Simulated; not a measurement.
# C3H8BNSi at 3 levels of theory: results, times and hardware

C3H8BNSi (SMILES B[SiH](C)CC#N) has 14 atoms, and is taken here as neutral and with spin multiplicity 1. A run at the CCSD(T)/def2-SVP level (128 basis functions) needed 29 s, on 2 threads of an AMD EPYC 7R43 (Zen 3). Every run below took under a minute.

Neighbour distances include: Si–C 1.88 to 1.92 Å, B–Si 2.01 Å, C–N 1.17 Å, C–C 1.45 Å. Single points, run with an electronic-structure code. Each one ran with 2 threads of an AMD EPYC 7R43 (Zen 3).

| Method | Basis | Energy (hartree) | Correlation energy (hartree) | Wall time | Notes |
| --- | --- | --- | --- | --- | --- |
| MP2 | def2-TZVPP (309 functions) | −487.29448 | −0.90635 | 19 s | 10 frozen orbitals |
| CCSD(T) | def2-SVP (128 functions) | −486.89619 | −0.83385 | 29 s | 10 frozen orbitals |

No ratio is drawn from the two times, since the runs differ in settings.

Another geometry was used too. Neighbour distances include: Si–C 1.91 to 1.95 Å, B–Si 1.96 Å, C–N 1.15 Å, C–C 1.42 Å. Single point, run with an electronic-structure code. Settings: def2-SVP (128 functions); no search from other starts. r²SCAN-D4 took 3.3 s on 2 threads of an AMD EPYC 7R43 (Zen 3). Result: energy −487.78829 hartree, HOMO–LUMO gap 3.91 eV.

The CCSD(T)/def2-SVP run was launched with `dft run input.yaml --threads 2 --pin off --max-ram 5220MiB --events-out events.jsonl --progress --plain --runs-dir runs`.

Each time is the wall time of a single run on a shared host, where other jobs can slow it. The times of the program are those of a development build of December 2026. Unless noted, its times include a search for a lower state from other starts. The results hold for the settings shown, and need not be converged.
